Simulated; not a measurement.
# Timings for Cu8Te: PBE, PBE0 and more

Cu8Te has 9 atoms, and is taken here as neutral and with spin multiplicity 1. A run at the PBE0-D4/def2-SVP level (274 basis functions) took 45 s, on 4 threads of an Arm Neoverse V1, building on an earlier run.

Neighbour distances: Cu–Te 2.54 to 2.72 Å, Cu–Cu 2.32 to 2.59 Å. Single points, run with an electronic-structure code. Settings: def2-SVP (274 functions); no search from other starts; core potential; started from an earlier run. Hardware for each run: 4 threads of an Arm Neoverse V1.

| Method | Energy (hartree) | HOMO–LUMO gap (eV) | Dipole (D) | Wall time | Notes |
| --- | --- | --- | --- | --- | --- |
| PBE-D4 | −13388.71292 | 0.59 | 1.25 | 17 s | also forces |
| r²SCAN-D4 | −13390.69006 | 0.74 | – | 37 s |  |
| PBE0-D4 | −13388.69682 | 1.82 | – | 45 s |  |

No ratio to PBE-D4 is drawn for r²SCAN-D4 or PBE0-D4, since the runs differ in settings.

The PBE0-D4 run was launched with `dft run in.yaml --threads 4 --pin off --events-out ev --progress --plain --max-ram 6963MiB`.

Times are wall-clock times, each measured once on a shared host, where other jobs can slow it. The times of the program are those of a development build of December 2026. Results belong to these settings; their convergence is not shown here.
